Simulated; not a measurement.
# Timings for CH4N2O: LDA, CCSD(T) and more

CH4N2O (SMILES N=C(N)O) has 8 atoms, and is taken here as neutral and with spin multiplicity 1. A run at the CCSD(T)/def2-TZVPP level (180 basis functions) needed 50 s, on 2 threads of an Arm Neoverse V2.

Neighbour distances: C–O 1.36 Å, C–N 1.27 to 1.36 Å, O–H 0.96 Å, N–H 1.00 to 1.01 Å. Single points, computed with an electronic-structure code. Hardware for each run: 2 threads of an Arm Neoverse V2.

| Method | Basis | Energy (hartree) | Correlation energy (hartree) | HOMO–LUMO gap (eV) | Dipole (D) | Wall time | Notes |
| --- | --- | --- | --- | --- | --- | --- | --- |
| LDA | def2-TZVPP (180 functions) | −223.56003 | – | 5.50 | – | 0.95 s |  |
| BLYP-D4 | def2-TZVPP (180 functions) | −225.29572 | – | 5.25 | – | 1.8 s |  |
| B97M-V | def2-TZVPP (180 functions) | −225.30120 | – | 6.00 | – | 6.5 s |  |
| r²SCAN-D4 | def2-TZVPP (180 functions) | −225.22599 | – | 6.46 | 1.90 | 3.9 s | also forces |
| HSE06-D4 | def2-TZVPP (180 functions) | −225.08495 | – | 6.87 | – | 2.2 s |  |
| PBE0-D4 | def2-TZVPP (180 functions) | −225.09614 | – | 7.65 | – | 2.0 s |  |
| ωB97X-V | def2-TZVPP (180 functions) | −225.26918 | – | 11.95 | – | 6.0 s |  |
| B2PLYP | def2-TZVPP (180 functions) | −225.17642 | – | – | – | 3.8 s | 4 frozen orbitals |
| MP2 | def2-QZVPP (348 functions) | −224.94027 | −0.86923 | – | – | 15 s | 4 frozen orbitals |
| RPA@PBE | def2-TZVPP (180 functions) | −225.27179 | −1.25569 | – | – | 4.1 s | 4 frozen orbitals |
| CCSD(T) | def2-TZVPP (180 functions) | −224.91851 | −0.85803 | – | – | 50 s | 4 frozen orbitals |

On like hardware and at like settings, B2PLYP/def2-TZVPP took about 2.1 times as long as BLYP-D4/def2-TZVPP, RPA@PBE/def2-TZVPP about 2.4 times and CCSD(T)/def2-TZVPP about 29 times. No ratio to BLYP-D4/def2-TZVPP is drawn for r²SCAN-D4/def2-TZVPP or MP2/def2-QZVPP, since the runs differ in settings.

The CCSD(T)/def2-TZVPP run was launched with `dft run in.yaml --threads 2 --pin off --events-out ev --progress --plain --max-ram 4352MiB`.

Times are wall-clock times, each measured once on a host shared with other jobs, which makes it rough. The program was a development build of December 2026, and later builds may differ in speed. Unless noted, its times include a search for a lower state from other starts. Results belong to these settings; their convergence is not shown here.
